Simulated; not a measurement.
# How long does CCSD(T) take for C4H5GeNSe?

C4H5GeNSe (SMILES N#CC1=[CH][GeH2][CH2][Se]1) has 12 atoms, and is taken here as neutral and with spin multiplicity 1. A run at the CCSD(T)/def2-SVP level (159 basis functions) took 68 s, on 4 threads of an Arm Neoverse V2.

Neighbour distances include: C–Se 1.93 to 1.97 Å, Ge–C 1.94 to 1.99 Å, C–N 1.16 Å, C–C 1.35 to 1.43 Å. Single points, run with an electronic-structure code. Each run used 4 threads of an Arm Neoverse V2.
- MP2 (def2-TZVPP, 321 functions; 23 frozen orbitals): 15 s; energy −4685.42772 hartree, correlation energy −1.34758 hartree
- CCSD(T) (def2-SVP, 159 functions; 23 frozen orbitals): 68 s; energy −4684.49275 hartree, correlation energy −1.21269 hartree

No cost ratio is given, since the runs differ in settings.

Another geometry was used too. Neighbour distances include: C–Se 1.91 to 1.97 Å, Ge–C 1.94 to 1.99 Å, C–N 1.15 Å, C–C 1.34 to 1.41 Å. Single point, computed with an electronic-structure code. Settings: def2-SVP (159 functions); no search from other starts. r²SCAN-D4 took 2.8 s on 4 threads of an Arm Neoverse V2. Result: energy −4687.85785 hartree.

The CCSD(T)/def2-SVP run was launched with `dft run input.yaml --threads 4 --pin off --max-ram 7830MiB --events-out events.jsonl --progress --plain --runs-dir runs`.

Each time is the wall time of a single run on a host shared with other jobs, which makes it rough. The times of the program are those of a development build of December 2026. Unless noted, its times include a search for a lower state from other starts. The results hold for the settings shown, and need not be converged.
